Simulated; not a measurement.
[The picture that belongs here is missing.]

The americium ion Am⁷⁺ in the configuration [Rn] 5f2 (5f5/2: 2). All numbers are computed, not measured: Dirac Kohn-Sham, PBE, spin-unpolarised, spherical densities, finite nucleus (the in-house radial solver).

The plot shows the large and small radial components of the 6s1/2 spinor.

What does the plot show?

The spinor has κ = −1: the large component has l = 0 and 5 radial nodes (r = 0.0145, 0.0602, 0.155, 0.339 and 0.727 bohr), the small one has l = 1. The small component carries 0.040 % of the norm; ⟨r⟩ = 1.29 bohr and the eigenvalue is −140.5 eV.

Cost: the run behind this took 0.24 s (wall time) on one thread (processor not recorded).
